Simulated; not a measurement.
# CH2AlClLi: results and run times by method

CH2AlClLi has 6 atoms, and is taken here with a charge of +1 and with spin multiplicity 1. A run at the CCSD(T)/def2-TZVPP level (162 basis functions) took 11 s, on 2 threads of an Intel Xeon 6975P-C (Granite Rapids). Every run below took under a minute.

Neighbour distances: C–Cl 1.84 Å, Li–Cl 2.22 Å, Al–C 2.11 Å, C–H 1.09 Å. Single points, computed with an electronic-structure code. Settings: def2-TZVPP (162 functions). Each run used 2 threads of an Intel Xeon 6975P-C (Granite Rapids).
- PBE-D4: 1.4 s; energy −748.87000 hartree
- r²SCAN-D4: 2.2 s; energy −749.17514 hartree
- B3LYP-D4: 1.6 s; energy −749.32233 hartree
- PBE0-D4: 1.4 s; energy −748.93643 hartree, HOMO–LUMO gap 4.25 eV
- ωB97M-V: 4.2 s; energy −749.20655 hartree
- CCSD(T) (11 frozen orbitals): 11 s; energy −748.24043 hartree, correlation energy −0.50776 hartree

At the same numerical settings on the same kind of machine, r²SCAN-D4 took about 1.6 times as long as PBE-D4, ωB97M-V about 3.1 times and CCSD(T) about 7.8 times.

The CCSD(T) run was launched with `dft run in.yaml --threads 2 --pin off --events-out ev --progress --plain --max-ram 4352MiB`.

Times are wall-clock times, each measured once on a host shared with other jobs, which makes it rough. The times of the program are those of a development build of December 2026. Unless noted, its times include a search for a lower state from other starts. The results hold for the settings shown, and need not be converged.
